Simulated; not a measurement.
# C2H4ClFOSi at 8 levels of theory: results, times and hardware

C2H4ClFOSi has 10 atoms, and is taken here as neutral and with spin multiplicity 1. A run at the CCSD(T)/def2-TZVPP level (264 basis functions) finished in 66 s, on 4 threads of an AMD EPYC 9R45 (Zen 5).

Neighbour distances include: Si–Cl 2.03 Å, Si–F 1.58 Å, Si–O 1.64 Å, Si–C 1.85 to 2.24 Å. Single points, computed with an electronic-structure code. Hardware for each run: 4 threads of an AMD EPYC 9R45 (Zen 5).

| Method | Basis | Energy (hartree) | Correlation energy (hartree) | HOMO–LUMO gap (eV) | Dipole (D) | Wall time | Notes |
| --- | --- | --- | --- | --- | --- | --- | --- |
| PBE-D4 | def2-TZVPP (264 functions) | −1003.05639 | – | 7.00 | 2.65 | 1.1 s | also forces |
| r²SCAN-D4 | def2-TZVPP (264 functions) | −1003.49000 | – | 7.75 | 2.72 | 1.8 s | also forces |
| B3LYP-D4 | def2-TZVPP (264 functions) | −1003.71259 | – | 9.02 | 2.77 | 2.3 s | also forces |
| PBE0-D4 | def2-TZVPP (264 functions) | −1003.13138 | – | 9.53 | – | 1.4 s |  |
| ωB97X-V | def2-TZVPP (264 functions) | −1003.47258 | – | 14.08 | – | 2.9 s |  |
| B2PLYP | def2-TZVPP (264 functions) | −1003.24591 | – | – | – | 2.3 s | 14 frozen orbitals |
| MP2 | def2-QZVPP (488 functions) | −1002.33193 | −1.21036 | – | – | 9.0 s | 14 frozen orbitals |
| CCSD(T) | def2-TZVPP (264 functions) | −1002.28546 | −1.19792 | – | – | 66 s | 14 frozen orbitals |

At the same numerical settings on the same kind of machine, r²SCAN-D4/def2-TZVPP took about 1.6 times as long as PBE-D4/def2-TZVPP, and B3LYP-D4/def2-TZVPP about 2.1 times. No ratio to PBE-D4/def2-TZVPP is drawn for the other higher levels, since the runs differ in settings.

The CCSD(T)/def2-TZVPP run was launched with `dft run in.yaml --threads 4 --pin off --events-out ev --progress --plain --max-ram 10444MiB`.

Each time is the wall time of a single run on a host shared with other jobs, which makes it rough. The program was a development build of December 2026, and later builds may differ in speed. Unless noted, its times include a search for a lower state from other starts. The results hold for the settings shown, and need not be converged.
